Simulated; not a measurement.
# C4H8F2O2: results and run times by method

C4H8F2O2 (SMILES CC(CO)OC(F)F) has 16 atoms, and is taken here as neutral and with spin multiplicity 1. A run at the CCSD(T)/def2-SVP level (152 basis functions) took 62 s, on 4 threads of an Arm Neoverse V1.

Neighbour distances include: C–F 1.33 to 1.35 Å, C–O 1.35 to 1.43 Å, C–C 1.52 Å, O–H 0.97 Å. Single points, run with an electronic-structure code. Hardware for each run: 4 threads of an Arm Neoverse V1.
- MP2 (def2-TZVPP, 360 functions; 8 frozen orbitals): 11 s; energy −506.59690 hartree, correlation energy −1.65039 hartree
- CCSD(T) (def2-SVP, 152 functions; 8 frozen orbitals): 62 s; energy −505.72354 hartree, correlation energy −1.38244 hartree

No cost ratio is given, since the runs differ in settings.

Another geometry was used too. Neighbour distances include: C–F 1.35 to 1.36 Å, C–O 1.34 to 1.43 Å, C–C 1.52 to 1.53 Å, O–H 0.96 Å. Single point, run with an electronic-structure code. Settings: def2-SVP (152 functions); no search from other starts. r²SCAN-D4 took 2.0 s on 4 threads of an Arm Neoverse V1. Result: energy −506.73311 hartree.

The CCSD(T)/def2-SVP run was launched with `dft run input.yaml --threads 4 --pin off --max-ram 7830MiB --events-out events.jsonl --progress --plain --runs-dir runs`.

Each time is the wall time of a single run on a shared host, where other jobs can slow it. The times of the program are those of a development build of December 2026. Unless noted, its times include a search for a lower state from other starts. Results belong to these settings; their convergence is not shown here.
